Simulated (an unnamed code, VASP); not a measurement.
# Ga2GeO4: results and run times by method

The system is a crystal of composition Ga2GeO4. A relaxation of cell and atoms at the r²SCAN+rVV10 level (7 atoms, 4×4×8 k mesh) took 47 min in VASP, with 1 MPI rank on an AMD EPYC (Zen 5).

Starting cell: 7 atoms, space group P4/mmm, edges of 5.328, 5.328 and 2.817 Å, angles of 90°, 11.43 Å³ per atom. Relaxation of cell and atoms, computed with VASP 6.6.1. Settings: plane waves to 660 eV with PAW (Ga_d, Ge_d, O); a 4×4×8 k mesh; no spin polarisation. r²SCAN+rVV10 took 47 min with 1 MPI rank on an AMD EPYC (Zen 5). Result: relaxed volume 11.17 Å³/atom, no gap.

The time of r²SCAN+rVV10 includes a first relaxation with PBE, which took 10 min.

Starting cell: 7 atoms, space group P1, edges of 5.311, 5.296 and 2.777 Å, angles of 90.7°, 90° and 90.4°, 11.16 Å³ per atom. Relaxation of cell and atoms, run with the unnamed code. Settings: plane waves to 420 eV with PAW; a 4×4×6 k mesh; no spin polarisation. PBEsol result: relaxed volume 13.78 Å³/atom, gap 2.31 eV.

Each step of the r²SCAN+rVV10 run was launched with `mpirun -np 1 vasp_std > vasp.out`.

Times are wall-clock times, each measured once on a host shared with other jobs, which makes it rough. Gaps are read on the k mesh, which can miss the band edges. The results hold for the settings shown, and need not be converged.
